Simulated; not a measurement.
What HF and r²SCAN cost for COS2Te

COS2Te (SMILES [C-]1=[S+]S[Te]O1) has 5 atoms, and is taken here as neutral and with spin multiplicity 1. A run at the r²SCAN-D4/def2-SVP level (90 basis functions) needed 3.3 s, on 1 thread of an Arm Neoverse V1. Every run below took under ten seconds.

Neighbour distances include: Te–S 2.35 Å, Te–O 2.33 Å, S–S 2.30 Å, C–S 1.59 Å. Single points, run with an electronic-structure code. Hardware for each run: 1 thread of an Arm Neoverse V1.

Method     Basis                    Energy (hartree)  Wall time  Notes
r²SCAN-D4  def2-SVP (90 functions)  −1177.34955       3.3 s      no search from other starts; core potential
HF         STO-3G (55 functions)    −7444.64791       1.1 s

No cost ratio is given, since the runs differ in settings.

The r²SCAN-D4/def2-SVP run was launched with:
    dft run input.yaml --threads 1 --pin off --max-ram 2610MiB --events-out events.jsonl --progress --plain --runs-dir runs

Times are wall-clock times, each measured once on a shared host, where other jobs can slow it. The program was a development build of December 2026, and later builds may differ in speed. Unless noted, its times include a search for a lower state from other starts. Results belong to these settings; their convergence is not shown here.
